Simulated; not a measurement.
# How long does RPA@HF take for C4H9FO?

C4H9FO has 15 atoms, and is taken here with a charge of +1 and with spin multiplicity 2. A run at the RPA@HF/def2-SVP level (129 basis functions) took 1.4 s, on 8 threads of an Arm Neoverse V2. Every run below took under ten seconds.

Neighbour distances: C–F 1.39 Å, C–O 1.40 Å, C–C 1.51 Å, C–H 1.09 to 1.10 Å. Single point with forces, computed with an electronic-structure code. Settings: def2-TZVPP (312 functions); unrestricted. RPBE-D3(BJ)-ATM took 6.5 s on 8 threads of an Arm Neoverse V2. Result: energy −332.71411 hartree.

Another geometry was used too. Neighbour distances: C–F 1.61 Å, C–O 1.08 to 1.31 Å, C–C 1.48 to 1.76 Å, C–H 0.81 to 1.29 Å. The geometry need not be a minimum. Single point, run with an electronic-structure code. Settings: def2-SVP (129 functions); restricted open-shell; density fitting. RPA@HF (6 frozen orbitals) took 1.4 s on 8 threads of an Arm Neoverse V2. Result: energy −331.00176 hartree, correlation energy −1.07929 hartree.

The RPA@HF/def2-SVP run was launched with `dft run in.yaml --threads 8 --pin off --events-out ev --progress --plain --max-ram 18278MiB`.

Each time is the wall time of a single run on a host shared with other jobs, which makes it rough. The program was a development build of December 2026, and later builds may differ in speed. Unless noted, its times include a search for a lower state from other starts. Results belong to these settings; their convergence is not shown here.
